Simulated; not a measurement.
# C2H4InLi: results and run times by method

C2H4InLi has 8 atoms, and is taken here as neutral and with spin multiplicity 1. A run at the r²SCAN-D4/def2-SVP level (83 basis functions) needed 1.5 s, on 2 threads of an Arm Neoverse V1.

Neighbour distances: Li–In 2.96 Å, C–C 1.20 Å, C–H 1.05 to 1.06 Å, Li–H 1.62 Å. No bond of normal length joins C2H2 and LiInH2, which come within 2.59 Å. Single points, computed with an electronic-structure code. Hardware for each run: 2 threads of an Arm Neoverse V1.
- r²SCAN-D4 (def2-SVP, 83 functions; no search from other starts; core potential): 1.5 s; energy −276.10214 hartree
- HF (STO-3G, 46 functions): 0.34 s; energy −5767.16282 hartree

No cost ratio is given, since the runs differ in settings.

The r²SCAN-D4/def2-SVP run was launched with `dft run input.yaml --threads 2 --pin off --max-ram 4350MiB --events-out events.jsonl --progress --plain --runs-dir runs`.

Times are wall-clock times, each measured once on a host shared with other jobs, which makes it rough. The times of the program are those of a development build of December 2026. Unless noted, its times include a search for a lower state from other starts. Results belong to these settings; their convergence is not shown here.
